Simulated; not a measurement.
# How long does r²SCAN take for Cu3Al?

The system is a crystal of composition Cu3Al. A relaxation of cell and atoms at the r²SCAN level (8 atoms, 12×12×8 k mesh) needed 4.3 min, on 2 threads of an Intel Xeon at 2.5 GHz (Skylake/Cascade Lake). Every run below took under five minutes.

Starting cell: 8 atoms, space group P6_3/mmc, edges of 5.138, 5.138 and 4.206 Å, angles of 90°, 90° and 120°, 12.02 Å³ per atom. Relaxations of cell and atoms, computed with an electronic-structure code. Settings: a 12×12×8 k mesh; no spin polarisation. Hardware for each run: 2 threads of an Intel Xeon at 2.5 GHz (Skylake/Cascade Lake).

| Method | Basis | Relaxed volume (Å³/atom) | Gap (eV) | Wall time |
| --- | --- | --- | --- | --- |
| PBE | PAW, 420 eV | 12.51 | none | 2.9 min |
| PBEsol | PAW, 420 eV | 11.95 | none | 2.3 min |
| r²SCAN | PAW, 500 eV | 12.05 | none | 4.3 min |

No ratio to PBE is drawn for r²SCAN, since the runs differ in settings.

The r²SCAN run was launched with `dft run input.yaml --threads 2 --pin off --max-ram 5120MiB --backend cpu --events-out ev --progress --plain --runs-dir out`.

Times are wall-clock times, each measured once on a shared host, where other jobs can slow it. The program was a development build of December 2026, and later builds may differ in speed. The results hold for the settings shown, and need not be converged.
